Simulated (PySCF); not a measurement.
# C3H7ClOSi at 2 levels of theory: results, times and hardware

C3H7ClOSi (SMILES C=C(Cl)O[SiH2]C) has 13 atoms, and is taken here as neutral and with spin multiplicity 1. An NMR calculation at the PBE0/pcSseg-1 level (151 basis functions) took 18 s in PySCF, on 1 thread of an Arm Neoverse V1.

Neighbour distances include: C–Cl 1.74 Å, Si–O 1.65 Å, Si–C 1.90 Å, C–O 1.32 Å. NMR calculations with field gradients, run with PySCF 2.14.0 (with in-house routines). Settings: density fitting. Each run used 1 thread of an Arm Neoverse V1.
- B97-D (IGLO-II, 200 functions): 30 s; mean C shielding 106.2 ppm, mean H shielding 29.32 ppm, HOMO–LUMO gap 5.11 eV
- PBE0 (pcSseg-1, 151 functions): 18 s; mean C shielding 104.3 ppm, mean H shielding 28.80 ppm, HOMO–LUMO gap 7.26 eV

No cost ratio is given, since the runs differ in settings.

Times are wall-clock times, each measured once on a shared host, where other jobs can slow it. The results hold for the settings shown, and need not be converged.
